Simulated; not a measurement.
# How long does PBE0 take for Ga2As3?

Ga2As3 has 5 atoms, and is taken here with a charge of +1 and with spin multiplicity 3, which need not be its ground state. A run at the PBE0-D4/def2-TZVP level (240 basis functions) finished in 35 s, on 4 threads of an Intel Xeon at 2.5 GHz. Every run below took under a minute.

Neighbour distances: As–As 2.41 to 2.52 Å, Ga–As 2.47 to 3.00 Å, Ga–Ga 2.48 Å. Single points, run with an electronic-structure code. Settings: def2-TZVP (240 functions); unrestricted; no search from other starts. Hardware for each run: 4 threads of an Intel Xeon at 2.5 GHz.
- PBE-D4 (started from an earlier run): 13 s; energy −10555.62245 hartree
- r²SCAN-D4 (started from an earlier run): 34 s; energy −10557.13249 hartree
- PBE0-D4: 35 s; energy −10555.87170 hartree

No ratio to PBE-D4 is drawn for r²SCAN-D4 or PBE0-D4, because of different settings or a start from an earlier run.

The PBE0-D4 run was launched with `dft run in.yaml --threads 4 --pin off --events-out ev --progress --plain --max-ram 4787MiB`.

Each time is the wall time of a single run on a shared host, where other jobs can slow it. The program was a development build of December 2026, and later builds may differ in speed. Results belong to these settings; their convergence is not shown here.
